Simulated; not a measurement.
# Timings for ThPd2B2C: PBE, HSE06 and more

The system is a crystal of composition ThPd2B2C. A run at the HSE06-D3(BJ) level (6 atoms, 6×6×6 k mesh) finished in 38 s, on 8 threads of an Arm Neoverse V1. Every run below took under a minute.

Starting cell: 6 atoms, space group I4/mmm, edges of 6.039 Å, angles of 142.8°, 142.8° and 53.6°, 13.30 Å³ per atom. Relaxations at fixed volume, computed with an electronic-structure code. Settings: an 8×8×8 k mesh; no spin polarisation.
- PBE (plane waves to 420 eV with PAW): 4.8 s on 8 threads of an Intel Xeon Platinum 8488C (Sapphire Rapids); no gap
- r²SCAN+rVV10 (plane waves to 500 eV with PAW): 14 s on 8 threads of an Arm Neoverse V1; no gap

No ratio is drawn from the two times, since the runs differ in hardware and settings.

The cell is the same as at the start above. Single points with forces, stress and populations, run with an electronic-structure code. Settings: plane waves to 420 eV with PAW; a 6×6×6 k mesh; no spin polarisation. Each one ran with 8 threads of an Arm Neoverse V1.
- PBE (also fields on a grid): 1.4 s; no gap, pressure −0.2 GPa, largest force 0.146 eV/Å
- HSE06-D3(BJ) (also DOS): 38 s; no gap, pressure −9.9 GPa, largest force 0.351 eV/Å

No ratio is drawn from the two times, since the runs differ in settings.

The HSE06-D3(BJ) run was launched with `dft run input.yaml --threads 8 --pin off --max-ram 12288MiB --backend cpu --events-out ev --progress --plain --runs-dir out`.

Times are wall-clock times, each measured once on a host shared with other jobs, which makes it rough. The times of the program are those of a development build of December 2026. The results hold for the settings shown, and need not be converged.
